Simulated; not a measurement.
# Timings for Li31BF32: PBEsol and HSE06

The system is a supercell of composition Li31BF32. A run at the HSE06 level (64 atoms, 1×1×1 shifted k mesh) needed 73 s, on 7 threads of an Arm Neoverse V2. Every run below took under five minutes.

Cell: 64 atoms, edges of 8.015 Å, angles of 90°, 8.05 Å³ per atom. Single point with forces, populations and analysis of states, computed with an electronic-structure code. Settings: plane waves to 420 eV with PAW; a 1×1×1 shifted k mesh; no spin polarisation; symmetry off. HSE06 took 73 s on 7 threads of an Arm Neoverse V2. Result: gap 5.64 eV, largest force 0.230 eV/Å.

Starting cell: 64 atoms, edges of 8.015 Å, angles of 90°, 8.05 Å³ per atom. Its atoms' positions may differ from those above. Relaxation of the atoms, run with an electronic-structure code. Further output: populations. Settings: plane waves to 420 eV with PAW; a 1×1×1 shifted k mesh; no spin polarisation; symmetry off. PBEsol took 25 s on 7 threads of an Arm Neoverse V2. Result: gap 4.01 eV.

The HSE06 run was launched with `dft run in.yaml --threads 7 --pin off --max-ram 13300MiB --runs-dir r --events-out ev --progress --plain`.

Times are wall-clock times, each measured once on a host shared with other jobs, which makes it rough. The times of the program are those of a development build of December 2026. Gaps lie between the cell's highest filled and lowest empty level on the k mesh. The 1×1×1 mesh is coarse, and a denser one would cost more. Results belong to these settings; their convergence is not shown here.
